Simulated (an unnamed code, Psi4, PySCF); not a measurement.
# Timings for C2HCl3: CCSD(T) and more

C2HCl3 (SMILES ClC=C(Cl)Cl) has 6 atoms, and is taken here as neutral and with spin multiplicity 1. A run at the CCSD(T)/def2-TZVPP level (202 basis functions) took 94 s in the unnamed code, on 2 threads of an Arm Neoverse V2.

Neighbour distances: C–Cl 1.70 to 1.71 Å, C–C 1.33 Å, C–H 1.08 Å. Single points, computed with the unnamed code. Each run used 2 threads of an Arm Neoverse V2.

| Method | Basis | Energy (hartree) | Correlation energy (hartree) | HOMO–LUMO gap (eV) | Dipole (D) | Wall time | Notes |
| --- | --- | --- | --- | --- | --- | --- | --- |
| LDA | def2-TZVPP (202 functions) | −1452.30330 | – | 4.34 | – | 1.4 s |  |
| BLYP-D4 | def2-TZVPP (202 functions) | −1457.43311 | – | 4.40 | – | 2.6 s |  |
| B97M-V | def2-TZVPP (202 functions) | −1457.09725 | – | 4.95 | – | 11 s |  |
| r²SCAN-D4 | def2-TZVPP (202 functions) | −1457.31966 | – | 4.78 | 0.80 | 6.5 s | also forces |
| HSE06-D4 | def2-TZVPP (202 functions) | −1456.88783 | – | 5.71 | – | 4.2 s |  |
| PBE0-D4 | def2-TZVPP (202 functions) | −1456.91525 | – | 6.49 | – | 4.0 s |  |
| r²SCAN0-D4 | def2-TZVPP (202 functions) | −1457.29747 | – | 6.72 | – | 7.0 s |  |
| B2PLYP | def2-TZVPP (202 functions) | −1456.99541 | – | – | – | 6.0 s | 17 frozen orbitals |
| MP2 | def2-QZVPP (354 functions) | −1455.84482 | −0.96421 | – | – | 21 s | 17 frozen orbitals |
| RPA@PBE | def2-TZVPP (202 functions) | −1456.20122 | −1.42028 | – | – | 5.5 s | 17 frozen orbitals |
| CCSD(T) | def2-TZVPP (202 functions) | −1455.81702 | −0.97783 | – | – | 94 s | 17 frozen orbitals |

At the same numerical settings on the same kind of machine, B2PLYP/def2-TZVPP took about 4.3 times as long as LDA/def2-TZVPP, RPA@PBE/def2-TZVPP about 3.9 times and CCSD(T)/def2-TZVPP about 67 times. No ratio to LDA/def2-TZVPP is drawn for r²SCAN-D4/def2-TZVPP or MP2/def2-QZVPP, since the runs differ in settings.

Neighbour distances: C–Cl 1.70 to 1.71 Å, C–C 1.33 Å, C–H 1.08 Å. Single points, computed with Psi4 1.11. Settings: 6-31G* (84 functions).

| Method | Energy (hartree) | Correlation energy (hartree) | HOMO–LUMO gap (eV) | Dipole (D) | Hardware | Notes |
| --- | --- | --- | --- | --- | --- | --- |
| PBE | −1456.65594 | – | 4.60 | 0.85 | 1 thread, AMD EPYC 9R45 (Zen 5) | also forces |
| r²SCAN | −1457.18357 | – | 4.97 | 0.91 | 1 thread, AMD EPYC 9R45 (Zen 5) |  |
| HF | −1454.71308 | – | 13.31 | 1.12 | 1 thread, Intel Xeon Platinum 8581C (Emerald Rapids) | also forces |
| ωB97M-V | −1457.22666 | – | 11.06 | 0.95 | 1 thread, AMD EPYC 9R45 (Zen 5) |  |
| DSD-PBEP86 | −1456.11429 | – | – | – | 1 thread, Intel Xeon 6975P-C (Granite Rapids) | 17 frozen orbitals; density fitting for correlation |
| MP2 | −1455.35389 | −0.64081 | – | – | 1 thread, Intel Xeon Platinum 8581C (Emerald Rapids) | 17 frozen orbitals |
| MP3 | −1455.39271 | −0.67962 | – | – | 1 thread, Intel Xeon 6975P-C (Granite Rapids) | 17 frozen orbitals |
| CCSD(T) | −1455.42199 | −0.70891 | – | – | 1 thread, Intel Xeon Platinum 8581C (Emerald Rapids) | 17 frozen orbitals |

MP2 gives 90 % of the correlation energy of CCSD(T).

The geometry is the same as just above. Single points, computed with PySCF 2.14.0. Each one ran with 1 thread of an Intel Xeon at 2.7 GHz.

| Method | Basis | Energy (hartree) | Correlation energy (hartree) | HOMO–LUMO gap (eV) | Dipole (D) | Notes |
| --- | --- | --- | --- | --- | --- | --- |
| HF | def2-SVP (87 functions) | −1454.27135 | – | 13.18 | 1.04 | also forces |
| PBE0 | def2-SVP (87 functions) | −1456.34281 | – | 6.64 | 0.81 | also forces |
| MP2 | STO-3G (38 functions) | −1439.20673 | −0.14713 | – | – | 17 frozen orbitals; also forces |
| CCSD | def2-SVP (87 functions) | −1454.98024 | −0.70888 | – | – | 17 frozen orbitals |

The CCSD(T)/def2-TZVPP run was launched with `dft run in.yaml --threads 2 --pin off --events-out ev --progress --plain --max-ram 4352MiB`.

Each time is the wall time of a single run on a shared host, where other jobs can slow it. The unnamed code was a development build of December 2026, and later builds may differ in speed. Unless noted, its times include a search for a lower state from other starts. Results belong to these settings; their convergence is not shown here.
